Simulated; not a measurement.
# The cost of calculations on W3MoAl

The system is a crystal of composition W3MoAl. A run at the r²SCAN level (5 atoms, 14×14×14 k mesh) finished in 13 min, on 1 thread of an Arm Neoverse N1.

Cell: 5 atoms, space group I4mm, edges of 7.911 Å, angles of 156.4°, 156.4° and 33.6°, 15.84 Å³ per atom. Single points with forces, stress, bands on a path, DOS, Bader charges and populations, computed with an electronic-structure code. Settings: a 14×14×14 k mesh; no spin polarisation. Hardware for each run: 1 thread of an Arm Neoverse N1.

| Method | Basis | Gap (eV) | Pressure (GPa) | Largest force (eV/Å) | Wall time | Notes |
| --- | --- | --- | --- | --- | --- | --- |
| PBE | PAW, 420 eV | none | 0.0 | 0.001 | 9.0 min | also fields on a grid |
| r²SCAN | PAW, 500 eV | none | −3.6 | 0.144 | 13 min |  |

No ratio is drawn from the two times, since the runs differ in settings.

The r²SCAN run was launched with `dft run input.yaml --threads 1 --pin off --max-ram 2560MiB --backend cpu --events-out ev --progress --plain --runs-dir out`.

Times are wall-clock times, each measured once on a shared host, where other jobs can slow it. The program was a development build of December 2026, and later builds may differ in speed. The results hold for the settings shown, and need not be converged.
